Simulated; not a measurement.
# The cost of calculations on Si13C11

The system is a supercell of composition Si13C11. A run at the HSE06 level (24 atoms, 1×1×1 shifted k mesh) needed 13 s, on one NVIDIA H100 GPU and 4 threads of an AMD EPYC 7R13 (Zen 3).

Cell: 24 atoms, edges of 6.162, 6.162 and 9.242 Å, angles of 60°, 10.34 Å³ per atom. Single points with forces, populations and analysis of states, run with an electronic-structure code. Settings: a 1×1×1 shifted k mesh; no spin polarisation; symmetry off.

| Method | Basis | Gap (eV) | Largest force (eV/Å) | Wall time | Hardware |
| --- | --- | --- | --- | --- | --- |
| r²SCAN | PAW, 500 eV | 1.35 | 0.341 | 5.8 s | 4 threads, AMD EPYC 7R13 (Zen 3) |
| HSE06 | PAW, 420 eV | – | 0.188 | 13 s | 1 × NVIDIA H100 + 4 threads, AMD EPYC 7R13 (Zen 3) |

No ratio is drawn from the two times, since the runs differ in hardware and settings. At one k point in this cell, the results of HSE06 may be off.

The HSE06 run was launched with `dft run in.yaml --threads 4 --pin off --max-ram 61750MiB --runs-dir r --events-out ev --progress --plain --backend cuda --devices 0, --max-vram 37GiB`.

Each time is the wall time of a single run on a shared host, where other jobs can slow it. Other jobs may have used the GPU too. The program was a development build of December 2026, and later builds may differ in speed. Gaps lie between the cell's highest filled and lowest empty level on the k mesh. The 1×1×1 mesh is coarse, and a denser one would cost more. Results belong to these settings; their convergence is not shown here.
